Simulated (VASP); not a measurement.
# Ti3Pt: results and run times by method

The system is a crystal of composition Ti3Pt. A relaxation of cell and atoms at the r²SCAN level (8 atoms, 8×8×8 k mesh) took 14 min in VASP, with 2 MPI ranks on an Intel Xeon Platinum 8488C (Sapphire Rapids).

Starting cell: 8 atoms, space group Pm-3n, edges of 5.030 Å, angles of 90°, 15.91 Å³ per atom. Relaxations of cell and atoms, computed with VASP 6.6.1. Settings: plane waves to 600 eV with PAW (Pt, Ti_sv); an 8×8×8 k mesh; no spin polarisation.

| Method | Relaxed volume (Å³/atom) | Gap (eV) | Wall time | Hardware |
| --- | --- | --- | --- | --- |
| LDA | 15.02 | none | 3.3 min | 2 MPI ranks, Intel Xeon 6975P-C (Granite Rapids) |
| PBEsol | 15.43 | none | 2.9 min | 2 MPI ranks, Intel Xeon 6975P-C (Granite Rapids) |
| r²SCAN | 15.89 | none | 14 min | 2 MPI ranks, Intel Xeon Platinum 8488C (Sapphire Rapids) |

No ratio to LDA is drawn for r²SCAN, since the runs differ in hardware. The cell relaxes to 15.89 Å³ per atom with r²SCAN, against 15.02 with LDA.

The r²SCAN run was launched with `mpirun -np 2 vasp_std > vasp.out`.

Each time is the wall time of a single run on a shared host, where other jobs can slow it. Results belong to these settings; their convergence is not shown here.
